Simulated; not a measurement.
# How long does r²SCAN take for C56H6?

The system is a slab of composition C56H6. A run at the r²SCAN level (62 atoms, 2×2×1 k mesh) finished in 89 s, on 8 threads of an Arm Neoverse N1.

Cell: 62 atoms, edges of 12.300, 12.300 and 18.000 Å, angles of 90°, 90° and 120°. Single points with forces, computed with an electronic-structure code. Settings: a 2×2×1 k mesh; no spin polarisation. Each one ran with 8 threads of an Arm Neoverse N1.
- LDA (plane waves to 420 eV with PAW): 28 s; gap 2.04 eV, largest force 0.621 eV/Å
- PBE (plane waves to 420 eV with PAW): 30 s; gap 2.04 eV, largest force 0.057 eV/Å
- r²SCAN (plane waves to 500 eV with PAW): 89 s; gap 2.18 eV, largest force 0.243 eV/Å

No ratio to PBE is drawn for r²SCAN, since the runs differ in settings.

The r²SCAN run was launched with `dft run input.yaml --threads 8 --pin off --max-ram 14336MiB --backend cpu --events-out ev --progress --plain --runs-dir out`.

Each time is the wall time of a single run on a host shared with other jobs, which makes it rough. The times of the program are those of a development build of December 2026. Gaps lie between the cell's highest filled and lowest empty level on the k mesh. The results hold for the settings shown, and need not be converged.
